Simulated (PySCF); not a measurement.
# The cost of calculations on C5H11AlF

C5H11AlF (SMILES FC1CC[CH]([AlH3-])C1) has 18 atoms, and is taken here with a charge of −1 and with spin multiplicity 1. An NMR calculation at the HSE06/6-31++G** level (196 basis functions) needed 53 s in PySCF, on 1 thread of an Arm Neoverse V2. Every run below took under a minute.

Neighbour distances include: Al–C 2.07 Å, C–F 1.40 Å, C–C 1.53 to 1.54 Å, Al–H 1.61 Å. NMR calculations with field gradients, computed with PySCF 2.14.0 (with in-house routines). Settings: density fitting. Each run used 1 thread of an Arm Neoverse V2.
- BLYP (pcSseg-1, 181 functions; also a triplet excitation): 33 s; mean C shielding 123.1 ppm, mean H shielding 29.32 ppm, HOMO–LUMO gap 4.67 eV
- HSE06 (6-31++G**, 196 functions; also a triplet excitation): 53 s; mean C shielding 147.9 ppm, mean H shielding 29.28 ppm, HOMO–LUMO gap 4.26 eV
- PBE0 (6-31G, 89 functions; also fields on a grid): 17 s; mean C shielding 152.5 ppm, mean H shielding 30.47 ppm, HOMO–LUMO gap 7.53 eV

No ratio to BLYP/pcSseg-1 is drawn for HSE06/6-31++G** or PBE0/6-31G, since the runs differ in settings.

Each time is the wall time of a single run on a shared host, where other jobs can slow it. Results belong to these settings; their convergence is not shown here.
